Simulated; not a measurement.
The cost of calculations on C4H5ClGeSe

C4H5ClGeSe (SMILES Clc1cc[se][c]1[GeH3]) has 12 atoms, and is taken here as neutral and with spin multiplicity 3, which need not be its ground state. A run at the PBE0/def2-SVPD level (226 basis functions) took 23 s, on 2 threads of an Intel Xeon 6975P-C (Granite Rapids).

Neighbour distances include: C–Se 1.86 to 1.87 Å, Ge–C 1.94 Å, C–Cl 1.74 Å, C–C 1.37 to 1.43 Å. Single point, computed with an electronic-structure code. Settings: def2-SVPD (226 functions); unrestricted. PBE0 took 23 s on 2 threads of an Intel Xeon 6975P-C (Granite Rapids). Result: energy −5092.36596 hartree.

Another geometry was used too. Neighbour distances include: C–Se 1.85 to 1.86 Å, Ge–C 1.94 Å, C–Cl 1.72 Å, C–C 1.36 to 1.41 Å. Single point, run with an electronic-structure code. Settings: def2-SVP (163 functions); unrestricted; no search from other starts. r²SCAN-D4 took 5.7 s on 2 threads of an Intel Xeon 6975P-C (Granite Rapids). Result: energy −5093.10025 hartree.

The PBE0/def2-SVPD run was launched with:
    dft run input.yaml --threads 2 --pin off --max-ram 5220MiB --events-out events.jsonl --progress --plain --runs-dir runs

Times are wall-clock times, each measured once on a host shared with other jobs, which makes it rough. The times of the program are those of a development build of December 2026. Unless noted, its times include a search for a lower state from other starts. The results hold for the settings shown, and need not be converged.
